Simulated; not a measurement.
# BSnPH4 at 2 levels of theory: results, times and hardware

BSnPH4 (SMILES B[PH2][Sn]) has 7 atoms, and is taken here as neutral and with spin multiplicity 3, which need not be its ground state. A run at the r²SCAN-D4/def2-SVP level (78 basis functions) needed 5.1 s, on 1 thread of an Arm Neoverse V2. Every run below took under ten seconds.

Neighbour distances: Sn–P 2.47 Å, B–P 1.86 Å, P–H 1.39 Å, B–H 1.17 Å. Single points, computed with an electronic-structure code. Settings: unrestricted. Hardware for each run: 1 thread of an Arm Neoverse V2.
- r²SCAN-D4 (def2-SVP, 78 functions; no search from other starts; core potential): 5.1 s; energy −582.76409 hartree
- HF (STO-3G, 45 functions): 1.2 s; energy −6326.81857 hartree

No cost ratio is given, since the runs differ in settings.

The r²SCAN-D4/def2-SVP run was launched with `dft run input.yaml --threads 1 --pin off --max-ram 2610MiB --events-out events.jsonl --progress --plain --runs-dir runs`.

Times are wall-clock times, each measured once on a host shared with other jobs, which makes it rough. The times of the program are those of a development build of December 2026. Unless noted, its times include a search for a lower state from other starts. The results hold for the settings shown, and need not be converged.
